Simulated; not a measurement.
What PBE and CCSDT(Q) cost for GaAlHO

GaAlHO has 4 atoms, and is taken here with a charge of +1 and with spin multiplicity 3, which need not be its ground state. A run at the CCSDT(Q)/cc-pVDZ level (64 basis functions) finished in 1.7 min, on 1 thread of an Arm Neoverse V2.

Neighbour distances: Ga–Al 2.52 Å, Al–O 1.75 Å, Al–H 1.59 Å. Single points, computed with an electronic-structure code. Settings: cc-pVDZ (64 functions). Hardware for each run: 1 thread of an Arm Neoverse V2.

Method    Energy (hartree)  Correlation energy (hartree)  Wall time  Notes
PBE       −2242.21673       –                             16 s       unrestricted
r²SCAN    −2242.64495       –                             29 s       unrestricted
HF        −2240.30429       –                             7.0 s      unrestricted
B3LYP     −2242.79874       –                             11 s       unrestricted
HSE06     −2242.26821       –                             13 s       unrestricted
ωB97M-V   −2242.58703       –                             32 s       unrestricted
PBE-QIDH  −2241.75385       –                             11 s       20 frozen orbitals; unrestricted
MP2       −2240.51943       −0.22370                      17 s       20 frozen orbitals; restricted open-shell; also forces
RPA@PBE   −2240.68085       −0.42852                      23 s       20 frozen orbitals; unrestricted
BCCD      −2240.55373       −0.24944                      29 s       20 frozen orbitals; unrestricted
CCSD(T)   −2240.56031       −0.25602                      29 s       20 frozen orbitals; unrestricted
CCSDT(Q)  −2240.56222       −0.25793                      1.7 min    20 frozen orbitals; unrestricted

No ratio to PBE is drawn for the higher levels, because of different settings or searches for a lower state. CCSDT(Q) lies 1.91 millihartree below CCSD(T).

The CCSDT(Q) run was launched with:
    dft run in.yaml --threads 1 --pin off --events-out ev --progress --plain --max-ram 2393MiB

Each time is the wall time of a single run on a host shared with other jobs, which makes it rough. The program was a development build of December 2026, and later builds may differ in speed. Unless noted, its times include a search for a lower state from other starts. The results hold for the settings shown, and need not be converged.
